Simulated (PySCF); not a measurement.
# Tl2: results and run times by method

Tl2 has 2 atoms, and is taken here as neutral and with spin multiplicity 3, which need not be its ground state. A run at the CAM-B3LYP level (52 basis functions) needed 1.9 s in PySCF, on 2 threads of an Arm Neoverse V1, building on an earlier run. Every run below took under ten seconds.

Neighbour distances: Tl–Tl 3.20 Å. Single points with forces, computed with PySCF 2.14.0. Settings: Tl def2-SVP with ECP60 (52 functions); unrestricted; density fitting; started from an earlier run. Each one ran with 2 threads of an Arm Neoverse V1.
- PBE: 1.3 s; energy −345.10714 hartree
- TPSS: 1.8 s; energy −344.93880 hartree
- r²SCAN: 1.8 s; energy −345.19592 hartree
- CAM-B3LYP: 1.9 s; energy −344.95577 hartree

No ratio to PBE is drawn for TPSS, r²SCAN or CAM-B3LYP, because of a start from an earlier run.

The CAM-B3LYP run was launched with `OMP_NUM_THREADS=2 python run.py`.

Times are wall-clock times, each measured once on a host shared with other jobs, which makes it rough. The results hold for the settings shown, and need not be converged.
